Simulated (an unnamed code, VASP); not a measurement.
# Timings for CsTlO2: PBE, HSE06 and more

The system is a crystal of composition CsTlO2. A run at the HSE06 level (8 atoms, 6×6×2 k mesh) finished in 67 s in the unnamed code, on 4 threads of an Intel Xeon 6975P-C (Granite Rapids).

Cell: 8 atoms, space group P6_3/mmc, edges of 3.552, 3.552 and 13.367 Å, angles of 90°, 90° and 120°, 18.26 Å³ per atom. Single points with forces, stress and bands on a path, run with the unnamed code. Settings: no spin polarisation. Each run used 4 threads of an Intel Xeon 6975P-C (Granite Rapids).

| Method | Basis | k mesh | Gap (eV) | Pressure (GPa) | Largest force (eV/Å) | Wall time | Notes |
| --- | --- | --- | --- | --- | --- | --- | --- |
| PBE | PAW, 420 eV | 12×12×2 | 1.11 | 3.2 | 0.258 | 3.4 s | also fields on a grid |
| r²SCAN | PAW, 500 eV | 12×12×2 | 1.41 | 0.0 | 0.000 | 5.1 s |  |
| HSE06 | PAW, 420 eV | 6×6×2 | 2.10 | −1.5 | 0.205 | 67 s |  |
| PBE0 | PAW, 420 eV | 6×6×2 | 2.79 | −1.6 | 0.211 | 67 s | also fields on a grid |

No ratio to PBE is drawn for r²SCAN, HSE06 or PBE0, since the runs differ in settings.

Starting cell: 8 atoms, space group P6_3/mmc, edges of 3.536, 3.536 and 13.202 Å, angles of 90°, 90° and 120°, 17.87 Å³ per atom. Relaxation of cell and atoms, run with VASP 6.6.1. Settings: plane waves to 660 eV with PAW (Cs_sv, O, Tl_d); a 12×12×2 k mesh; no spin polarisation; r²SCAN+rVV10. Result: relaxed volume 18.05 Å³/atom, gap 1.41 eV.

r²SCAN+rVV10 includes a first relaxation with PBE.

The HSE06 run was launched with `dft run input.yaml --threads 4 --pin off --max-ram 5529MiB --backend cpu --events-out ev --progress --plain --runs-dir out`.

Each time is the wall time of a single run on a host shared with other jobs, which makes it rough. The unnamed code was a development build of December 2026, and later builds may differ in speed. Gaps are read on the k mesh, which can miss the band edges. Results belong to these settings; their convergence is not shown here.
